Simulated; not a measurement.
# CH4Mg2: results and run times by method

CH4Mg2 has 7 atoms, and is taken here as neutral and with spin multiplicity 1. A run at the CCSD(T)/def2-TZVPP level (151 basis functions) needed 50 s, on 2 threads of an Arm Neoverse V1. Every run below took under a minute.

Neighbour distances: Mg–Mg 3.11 Å, Mg–C 2.03 Å, C–H 1.10 Å, H–H 0.75 Å. No bond of normal length joins CH2Mg2 and H2, which come within 3.53 Å. Single points, run with an electronic-structure code. Settings: def2-TZVPP (151 functions). Hardware for each run: 2 threads of an Arm Neoverse V1.

| Method | Energy (hartree) | Correlation energy (hartree) | HOMO–LUMO gap (eV) | Wall time | Notes |
| --- | --- | --- | --- | --- | --- |
| PBE-D4 | −440.23323 | – | – | 1.9 s |  |
| r²SCAN-D4 | −440.44566 | – | – | 3.7 s |  |
| B3LYP-D4 | −440.59161 | – | – | 2.1 s |  |
| PBE0-D4 | −440.26405 | – | 1.71 | 2.0 s |  |
| ωB97M-V | −440.46263 | – | – | 7.5 s |  |
| CCSD(T) | −439.92691 | −0.67541 | – | 50 s | 3 frozen orbitals |

On like hardware and at like settings, r²SCAN-D4 took about 1.9 times as long as PBE-D4, ωB97M-V about 3.9 times and CCSD(T) about 26 times.

The CCSD(T) run was launched with `dft run in.yaml --threads 2 --pin off --events-out ev --progress --plain --max-ram 4352MiB`.

Each time is the wall time of a single run on a shared host, where other jobs can slow it. The program was a development build of December 2026, and later builds may differ in speed. Unless noted, its times include a search for a lower state from other starts. Results belong to these settings; their convergence is not shown here.
